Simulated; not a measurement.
# How long does r²SCAN take for CoIn15O23?

The system is a supercell of composition CoIn15O23 with a charge of +1 per cell. A run at the r²SCAN level (39 atoms, 1×1×1 shifted k mesh) took 67 s, on 8 threads of an Intel Xeon 6975P-C (Granite Rapids). Every run below took under five minutes.

Cell: 39 atoms, edges of 8.910 Å, angles of 109.5°, 13.96 Å³ per atom. Single points with forces, computed with an electronic-structure code. Settings: a 1×1×1 shifted k mesh; spin-polarised; total moment held. Hardware for each run: 8 threads of an Intel Xeon 6975P-C (Granite Rapids).
- LDA (plane waves to 420 eV with PAW (an earlier set)): 6.5 s; gap 0.35 eV, largest force 0.362 eV/Å, net moment 1.00 μB
- PBE (plane waves to 550 eV with PAW (an earlier set)): 14 s; gap 0.77 eV, largest force 0.018 eV/Å, net moment 1.00 μB
- r²SCAN (plane waves to 500 eV with PAW (an earlier set)): 67 s; gap 1.37 eV, net moment 1.00 μB

No ratio to PBE is drawn for r²SCAN, since the runs differ in settings.

The r²SCAN run was launched with `dft run input.yaml --threads 8 --pin off --max-ram 18841MiB --backend cpu --events-out ev --progress --plain --runs-dir out`.

Times are wall-clock times, each measured once on a shared host, where other jobs can slow it. The times of the program are those of a development build of December 2026. With spin, its times can include a search for a lower state. Gaps lie between the cell's highest filled and lowest empty level on the k mesh. The 1×1×1 mesh is coarse, and a denser one would cost more. Some runs may not have reached the lowest state. Results belong to these settings; their convergence is not shown here.
